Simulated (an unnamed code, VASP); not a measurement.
# In4Se4: results and run times by method

The system is a slab of composition In4Se4. A run at the HSE06 level (8 atoms, 6×6×1 k mesh) took 4.0 min in the unnamed code, on 8 threads of an Arm Neoverse V2.

Cell: 8 atoms, edges of 4.031, 4.031 and 47.400 Å, angles of 90°, 90° and 120°. Single points with bands on a path, computed with the unnamed code. Settings: no spin polarisation. Each run used 8 threads of an Arm Neoverse V2.
- PBE (plane waves to 420 eV with PAW; 6×6×1 mesh; also forces and stress): 13 s; gap 1.09 eV, largest force 0.076 eV/Å
- r²SCAN (plane waves to 500 eV with PAW; 9×9×1 mesh; also forces and stress): 34 s; gap 1.44 eV, largest force 0.266 eV/Å
- HSE06 (plane waves to 420 eV with PAW; 6×6×1 mesh): 4.0 min; gap 1.80 eV

No ratio to PBE is drawn for r²SCAN or HSE06, since the runs differ in settings. The gap is 0.71 eV wider with HSE06 than with PBE.

The starting cell is the same as above. Relaxations of the atoms and part of the cell, computed with the unnamed code. Settings: a 9×9×1 k mesh; no spin polarisation. Each one ran with 8 threads of an Arm Neoverse V2.
- PBE (plane waves to 420 eV with PAW): 1.7 min; gap 1.12 eV
- r²SCAN-D3(BJ) (plane waves to 500 eV with PAW): 3.0 min; gap 1.50 eV

No cost ratio is given, since the runs differ in settings.

Another structure of this composition: 8 atoms, edges of 3.954, 3.954 and 50.300 Å, angles of 90°, 90° and 120°. Single point with forces and stress, run with VASP 6.6.1. Settings: plane waves to 520 eV with PAW (In_d, Se); a 3×3×1 k mesh; no spin polarisation; HSE06 (PRECFOCK = Fast) on one NVIDIA H100 GPU and 1 MPI rank on an Intel Xeon Platinum 8481C (Sapphire Rapids). Result: gap 2.08 eV, largest force 0.222 eV/Å.

The HSE06 (unnamed code) run was launched with `dft run input.yaml --threads 8 --pin off --max-ram 18432MiB --backend cpu --events-out ev --progress --plain --runs-dir out`.

Times are wall-clock times, each measured once on a shared host, where other jobs can slow it. The times of the unnamed code are those of a development build of December 2026. Gaps lie between the cell's highest filled and lowest empty level on the k mesh. Results belong to these settings; their convergence is not shown here.
